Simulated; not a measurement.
LiGaS2: results and run times by method

The system is a crystal of composition LiGaS2. A run at the G₀W₀@PBE level (4 atoms, 4×4×4 k mesh) needed 6.6 min, on 2 threads of an Arm Neoverse V2. Every run below took under ten minutes.

Cell: 4 atoms, space group R-3m, edges of 6.404 Å, angles of 32.1°, 16.46 Å³ per atom. Single points, computed with an electronic-structure code. Settings: plane waves to 420 eV with PAW; no spin polarisation.

Method      k mesh  Gap (eV)  Pressure (GPa)  Largest force (eV/Å)  Wall time  Hardware                    Notes
PBEsol      6×6×6   1.18      −1.2            0.001                 1.7 s      4 threads, Arm Neoverse N1  also forces, stress and fields on a grid
HSE06       4×4×4   2.27      −0.2            0.089                 19 s       4 threads, Arm Neoverse N1  also forces, stress and fields on a grid
G₀W₀@HSE06  4×4×4   2.73      –               –                     3.3 min    2 threads, Arm Neoverse V2  247 empty bands; screening to 140 eV; contour deformation
G₀W₀@LDA    4×4×4   2.20      –               –                     99 s       2 threads, Arm Neoverse V2  247 empty bands; screening to 140 eV; contour deformation
G₀W₀@PBE    4×4×4   2.25      –               –                     6.6 min    2 threads, Arm Neoverse V2  455 empty bands; screening to 210 eV; contour deformation

No ratio to PBEsol is drawn for the higher levels, since the runs differ in hardware or settings. The 2.73 eV of G₀W₀@HSE06 is a quasiparticle gap; its starting point has 2.27 eV.

The G₀W₀@PBE run was launched with:
    dft run input.yaml --threads 2 --pin off --max-ram 3686MiB --backend cpu --events-out ev --progress --plain --runs-dir out

Each time is the wall time of a single run on a host shared with other jobs, which makes it rough. The program was a development build of December 2026, and later builds may differ in speed. Gaps are read on the k mesh, which can miss the band edges. The results hold for the settings shown, and need not be converged.
